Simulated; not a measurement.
# CH12Si4 at 4 levels of theory: results, times and hardware

CH12Si4 (SMILES C[SiH2][SiH]([SiH3])[SiH3]) has 17 atoms, and is taken here as neutral and with spin multiplicity 1. A run at the MP2/def2-TZVPP level (367 basis functions) took 56 s, on 2 threads of an Intel Xeon at 2.5 GHz (Skylake/Cascade Lake). Every run below took under a minute.

Neighbour distances: Si–Si 2.35 Å, Si–C 1.89 Å, Si–H 1.49 to 1.50 Å, C–H 1.10 Å. Single points, computed with an electronic-structure code. Each one ran with 2 threads of an Intel Xeon at 2.5 GHz (Skylake/Cascade Lake).

| Method | Basis | Energy (hartree) | Correlation energy (hartree) | HOMO–LUMO gap (eV) | Dipole (D) | Wall time | Notes |
| --- | --- | --- | --- | --- | --- | --- | --- |
| PBE0 | def2-SVPD (212 functions) | −1202.36388 | – | 7.47 | 0.94 | 32 s | also forces |
| MP2 | def2-TZVPP (367 functions) | −1201.33510 | −0.69125 | – | – | 56 s | 21 frozen orbitals |
| CCSD(T) | def2-SVP (146 functions) | −1200.86569 | −0.67450 | – | – | 59 s | 21 frozen orbitals |

No ratio to PBE0/def2-SVPD is drawn for MP2/def2-TZVPP or CCSD(T)/def2-SVP, since the runs differ in settings.

Another geometry was used too. Neighbour distances: Si–Si 2.33 Å, Si–C 1.90 Å, Si–H 1.46 to 1.48 Å, C–H 1.09 Å. Single point, run with an electronic-structure code. Settings: def2-SVP (146 functions); no search from other starts. r²SCAN-D4 took 7.5 s on 2 threads of an Intel Xeon at 2.5 GHz (Skylake/Cascade Lake). Result: energy −1202.76145 hartree, HOMO–LUMO gap 6.30 eV.

The MP2/def2-TZVPP run was launched with `dft run input.yaml --threads 2 --pin off --max-ram 5220MiB --events-out events.jsonl --progress --plain --runs-dir runs`.

Times are wall-clock times, each measured once on a host shared with other jobs, which makes it rough. The times of the program are those of a development build of December 2026. Unless noted, its times include a search for a lower state from other starts. Results belong to these settings; their convergence is not shown here.
